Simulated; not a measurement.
# How long does r²SCAN take for GaSi2H7O3?

GaSi2H7O3 (SMILES [OH][GaH][O][SiH2]O[SiH3]) has 13 atoms, and is taken here as neutral and with spin multiplicity 1. A run at the r²SCAN-D4/def2-SVP level (145 basis functions) took 4.8 s, on 2 threads of an Arm Neoverse V1. Every run below took under ten seconds.

Neighbour distances include: Ga–O 1.72 to 1.77 Å, Si–O 1.61 to 1.64 Å, Ga–H 1.50 Å, Si–H 1.46 to 1.50 Å. Single points, run with an electronic-structure code. Each run used 2 threads of an Arm Neoverse V1.
- r²SCAN-D4 (def2-SVP, 145 functions; no search from other starts): 4.8 s; energy −2733.10565 hartree, HOMO–LUMO gap 5.88 eV
- HF (STO-3G, 58 functions): 0.52 s; energy −2697.78971 hartree

No ratio is drawn from the two times, since the runs differ in settings.

The r²SCAN-D4/def2-SVP run was launched with `dft run input.yaml --threads 2 --pin off --max-ram 6090MiB --events-out events.jsonl --progress --plain --runs-dir runs`.

Each time is the wall time of a single run on a shared host, where other jobs can slow it. The program was a development build of December 2026, and later builds may differ in speed. Unless noted, its times include a search for a lower state from other starts. Results belong to these settings; their convergence is not shown here.
